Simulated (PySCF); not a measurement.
# What PBE and B3LYP cost for C2H8Ge2

C2H8Ge2 (SMILES C=[CH][GeH2][GeH3]) has 12 atoms, and is taken here as neutral and with spin multiplicity 1. An NMR calculation at the B3LYP/pcSseg-1 level (156 basis functions) took 17 s in PySCF, on 1 thread of an Arm Neoverse V2. Every run below took under a minute.

Neighbour distances include: Ge–Ge 2.42 Å, Ge–C 1.94 Å, C–C 1.34 Å, Ge–H 1.54 Å. NMR calculations, computed with PySCF 2.14.0 (with in-house routines). Settings: pcSseg-1 (156 functions); density fitting. Each run used 1 thread of an Arm Neoverse V2.
- OPBE: 22 s; mean C shielding 50.4 ppm, mean H shielding 26.41 ppm, HOMO–LUMO gap 5.56 eV
- PBE: 21 s; mean C shielding 39.0 ppm, mean H shielding 26.35 ppm, HOMO–LUMO gap 5.48 eV
- B3LYP: 17 s; mean C shielding 36.7 ppm, mean H shielding 26.65 ppm, HOMO–LUMO gap 7.18 eV

With matching settings and hardware, B3LYP took about 0.80 times as long as OPBE. A ratio under one can come from fewer iterations or a quieter host.

Times are wall-clock times, each measured once on a host shared with other jobs, which makes it rough. Results belong to these settings; their convergence is not shown here.
